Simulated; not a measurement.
# What r²SCAN and CCSD(T) cost for C4H8OS2

C4H8OS2 (SMILES SC1COCC1S) has 15 atoms, and is taken here as neutral and with spin multiplicity 1. A run at the CCSD(T)/def2-SVP level (146 basis functions) finished in 29 s, on 4 threads of an Intel Xeon Platinum 8175M (Skylake). Every run below took under a minute.

Neighbour distances include: C–S 1.80 to 1.83 Å, C–O 1.41 to 1.42 Å, C–C 1.52 to 1.54 Å, S–H 1.35 to 1.36 Å. Single points, computed with an electronic-structure code. Each run used 4 threads of an Intel Xeon Platinum 8175M (Skylake).
- MP2 (def2-TZVPP, 351 functions; 15 frozen orbitals): 15 s; energy −1027.40934 hartree, correlation energy −1.26956 hartree
- CCSD(T) (def2-SVP, 146 functions; 15 frozen orbitals): 29 s; energy −1026.71447 hartree, correlation energy −1.11224 hartree

No cost ratio is given, since the runs differ in settings.

Another geometry was used too. Neighbour distances include: C–S 1.83 Å, C–O 1.41 Å, C–C 1.53 to 1.54 Å, S–H 1.33 Å. Single point, run with an electronic-structure code. Settings: def2-SVP (146 functions); no search from other starts. r²SCAN-D4 took 1.8 s on 4 threads of an Intel Xeon Platinum 8175M (Skylake). Result: energy −1028.21741 hartree.

The CCSD(T)/def2-SVP run was launched with `dft run input.yaml --threads 4 --pin off --max-ram 7830MiB --events-out events.jsonl --progress --plain --runs-dir runs`.

Times are wall-clock times, each measured once on a shared host, where other jobs can slow it. The times of the program are those of a development build of December 2026. Unless noted, its times include a search for a lower state from other starts. The results hold for the settings shown, and need not be converged.
